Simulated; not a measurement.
# The cost of calculations on C2H8BO

C2H8BO (SMILES BCC[OH2+]) has 12 atoms, and is taken here with a charge of +1 and with spin multiplicity 1. A run at the r²SCAN-D4/def2-SVP level (96 basis functions) took 1.4 s, on 2 threads of an Arm Neoverse V2. Every run below took under ten seconds.

Neighbour distances include: C–O 1.48 Å, C–C 1.52 Å, B–C 1.57 Å, O–H 0.98 to 1.00 Å. Single points, computed with an electronic-structure code. Each one ran with 2 threads of an Arm Neoverse V2.

| Method | Basis | Energy (hartree) | Wall time | Notes |
| --- | --- | --- | --- | --- |
| r²SCAN-D4 | def2-SVP (96 functions) | −180.52276 | 1.4 s | no search from other starts |
| HF | STO-3G (28 functions) | −177.46032 | 0.10 s |  |

No cost ratio is given, since the runs differ in settings.

The r²SCAN-D4/def2-SVP run was launched with `dft run input.yaml --threads 2 --pin off --max-ram 4350MiB --events-out events.jsonl --progress --plain --runs-dir runs`.

Each time is the wall time of a single run on a host shared with other jobs, which makes it rough. The times of the program are those of a development build of December 2026. Unless noted, its times include a search for a lower state from other starts. Results belong to these settings; their convergence is not shown here.
